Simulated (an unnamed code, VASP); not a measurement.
# How long does r²SCAN take for KAsSe3?

The system is a crystal of composition KAsSe3. A relaxation of cell and atoms at the r²SCAN+rVV10 level (5 atoms, 8×8×8 k mesh) took 8.2 min in the unnamed code, on 2 threads of an Intel Xeon at 2.5 GHz (Skylake/Cascade Lake).

Starting cell: 5 atoms, space group R3m, edges of 10.378 Å, angles of 20.7°, 24.45 Å³ per atom. Relaxation of cell and atoms, computed with the unnamed code. Settings: plane waves to 500 eV with PAW; an 8×8×8 k mesh; no spin polarisation. r²SCAN+rVV10 took 8.2 min on 2 threads of an Intel Xeon at 2.5 GHz (Skylake/Cascade Lake). Result: relaxed volume 24.88 Å³/atom, no gap.

Starting cell: 5 atoms, space group R3m, edges of 5.310 Å, angles of 89.8°, 29.94 Å³ per atom. Relaxation of cell and atoms, computed with VASP 6.6.1. Settings: plane waves to 500 eV with PAW (As, K_sv, Se); a 4×4×4 k mesh; no spin polarisation; PBEsol. Result: relaxed volume 27.42 Å³/atom, no gap.

The r²SCAN+rVV10 run was launched with `dft run input.yaml --threads 2 --pin off --max-ram 2211MiB --backend cpu --events-out ev --progress --plain --runs-dir out`.

Times are wall-clock times, each measured once on a host shared with other jobs, which makes it rough. The times of the unnamed code are those of a development build of December 2026. The results hold for the settings shown, and need not be converged.
